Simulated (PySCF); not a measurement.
# C7H8S at 2 levels of theory: results, times and hardware

C7H8S (SMILES SC1CC12C=CC=C2) has 16 atoms, and is taken here as neutral and with spin multiplicity 1. A TDDFT calculation at the PBE0/def2-SVPD level (231 basis functions) needed 38 s in PySCF, on 1 thread of an Arm Neoverse V2.

Neighbour distances: C–S 1.80 Å, C–C 1.34 to 1.52 Å, S–H 1.33 Å, C–H 1.07 to 1.08 Å. TDDFT calculations with polarisability, run with PySCF 2.14.0 (with in-house routines). Settings: density fitting. Each run used 1 thread of an Arm Neoverse V2.

| Method | Basis | Lowest singlet excitation (eV) | HOMO–LUMO gap (eV) | Wall time | Notes |
| --- | --- | --- | --- | --- | --- |
| PBE0 | def2-SVPD (231 functions) | 4.70 | 5.48 | 38 s | 6 singlets and 2 triplets |
| X3LYP | ANO-RCC-VDZP (156 functions) | 4.68 | 5.29 | 25 s | 3 singlets; continuum solvent, acetonitrile |

No ratio is drawn from the two times, since the runs differ in settings.

Times are wall-clock times, each measured once on a host shared with other jobs, which makes it rough. Results belong to these settings; their convergence is not shown here.
